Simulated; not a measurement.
What PBE and CCSD(T) cost for CH5AlBFO

CH5AlBFO (SMILES C[BH][Al]([OH])[F]) has 10 atoms, and is taken here as neutral and with spin multiplicity 1. A run at the CCSD(T)/def2-TZVPP level (236 basis functions) needed 1.7 min, on 4 threads of an Arm Neoverse V1.

Neighbour distances include: Al–F 1.66 Å, Al–O 1.69 Å, Al–B 2.14 Å, B–C 1.55 Å. Single points, computed with an electronic-structure code. Each run used 4 threads of an Arm Neoverse V1.

Method     Basis                       Energy (hartree)  Correlation energy (hartree)  HOMO–LUMO gap (eV)  Dipole (D)  Wall time  Notes
PBE-D4     def2-TZVPP (236 functions)  −483.27432        –                             3.22                1.56        2.1 s      also forces
r²SCAN-D4  def2-TZVPP (236 functions)  −483.53878        –                             3.71                1.46        4.0 s      also forces
B3LYP-D4   def2-TZVPP (236 functions)  −483.73098        –                             4.99                1.42        3.7 s      also forces
PBE0-D4    def2-TZVPP (236 functions)  −483.31114        –                             5.36                –           2.3 s
ωB97X-V    def2-TZVPP (236 functions)  −483.56922        –                             9.86                –           6.5 s
B2PLYP     def2-TZVPP (236 functions)  −483.40792        –                             –                   –           4.4 s      9 frozen orbitals
MP2        def2-QZVPP (448 functions)  −482.84262        −0.90789                      –                   –           16 s       9 frozen orbitals
CCSD(T)    def2-TZVPP (236 functions)  −482.81718        −0.90149                      –                   –           1.7 min    9 frozen orbitals

On like hardware and at like settings, r²SCAN-D4/def2-TZVPP took about 1.9 times as long as PBE-D4/def2-TZVPP, and B3LYP-D4/def2-TZVPP about 1.7 times. No ratio to PBE-D4/def2-TZVPP is drawn for the other higher levels, since the runs differ in settings.

The CCSD(T)/def2-TZVPP run was launched with:
    dft run in.yaml --threads 4 --pin off --events-out ev --progress --plain --max-ram 10444MiB

Each time is the wall time of a single run on a host shared with other jobs, which makes it rough. The program was a development build of December 2026, and later builds may differ in speed. Unless noted, its times include a search for a lower state from other starts. Results belong to these settings; their convergence is not shown here.
